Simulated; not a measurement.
# How long does r²SCAN take for C6H2I2OS?

C6H2I2OS (SMILES Ic1cc2sc(I)cc2o1) has 12 atoms, and is taken here as neutral and with spin multiplicity 1. A run at the r²SCAN-D4/def2-SVP level (178 basis functions) took 2.4 s, on 8 threads of an Arm Neoverse V2. Every run below took under ten seconds.

Neighbour distances include: C–I 2.07 to 2.09 Å, C–S 1.72 to 1.74 Å, C–O 1.35 Å, C–C 1.36 to 1.41 Å. Single points, computed with an electronic-structure code. Each one ran with 8 threads of an Arm Neoverse V2.

| Method | Basis | Energy (hartree) | HOMO–LUMO gap (eV) | Wall time | Notes |
| --- | --- | --- | --- | --- | --- |
| r²SCAN-D4 | def2-SVP (178 functions) | −1298.30727 | 3.40 | 2.4 s | no search from other starts; core potential |
| HF | STO-3G (100 functions) | −14393.98351 | – | 0.76 s |  |

No ratio is drawn from the two times, since the runs differ in settings.

The r²SCAN-D4/def2-SVP run was launched with `dft run input.yaml --threads 8 --pin off --max-ram 13920MiB --events-out events.jsonl --progress --plain --runs-dir runs`.

Times are wall-clock times, each measured once on a host shared with other jobs, which makes it rough. The times of the program are those of a development build of December 2026. Unless noted, its times include a search for a lower state from other starts. The results hold for the settings shown, and need not be converged.
